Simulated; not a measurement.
# What PBE and CCSD(T) cost for SiNH3OCl

SiNH3OCl has 7 atoms, and is taken here with a charge of −1 and with spin multiplicity 1. A run at the CCSD(T)/def2-SVP level (79 basis functions) needed 2.2 s, on 1 thread of an Intel Xeon 6975P-C (Granite Rapids). Every run below took under ten seconds.

Neighbour distances include: Si–Cl 2.23 Å, Si–O 1.70 Å, Si–N 1.64 Å, Si–H 1.51 Å. Single points, computed with an electronic-structure code. Settings: def2-SVP (79 functions). Each run used 1 thread of an Intel Xeon 6975P-C (Granite Rapids).

| Method | Energy (hartree) | Correlation energy (hartree) | Wall time | Notes |
| --- | --- | --- | --- | --- |
| BLYP | −881.20660 | – | 0.84 s |  |
| PBE | −880.76965 | – | 0.78 s |  |
| r²SCAN | −881.13884 | – | 1.6 s |  |
| HF | −879.25145 | – | 0.40 s |  |
| B3LYP | −881.28725 | – | 1.1 s |  |
| CAM-B3LYP | −881.22267 | – | 1.4 s |  |
| ωB97M-V | −881.17259 | – | 4.5 s |  |
| B2PLYP | −880.85677 | – | 1.8 s | 12 frozen orbitals |
| MP2 | −879.84251 | −0.59107 | 0.48 s | 12 frozen orbitals |
| RPA@PBE | −880.13900 | −0.92762 | 1.4 s | 12 frozen orbitals |
| CCSD(T) | −879.88910 | −0.63766 | 2.2 s | 12 frozen orbitals |

With matching settings and hardware, ωB97M-V took about 2.8 times as long as r²SCAN, B2PLYP about 1.1 times and RPA@PBE about 0.89 times. A ratio under one can come from fewer iterations or a quieter host. No ratio to r²SCAN is drawn for MP2 or CCSD(T), because of different settings or a very short run. MP2 gives 93 % of the correlation energy of CCSD(T).

The CCSD(T) run was launched with `dft run molecule.yaml --threads 1 --pin off --max-ram 3480MiB --events-out events.jsonl --progress --plain --runs-dir runs`.

Each time is the wall time of a single run on a host shared with other jobs, which makes it rough. The program was a development build of December 2026, and later builds may differ in speed. Unless noted, its times include a search for a lower state from other starts. The results hold for the settings shown, and need not be converged.
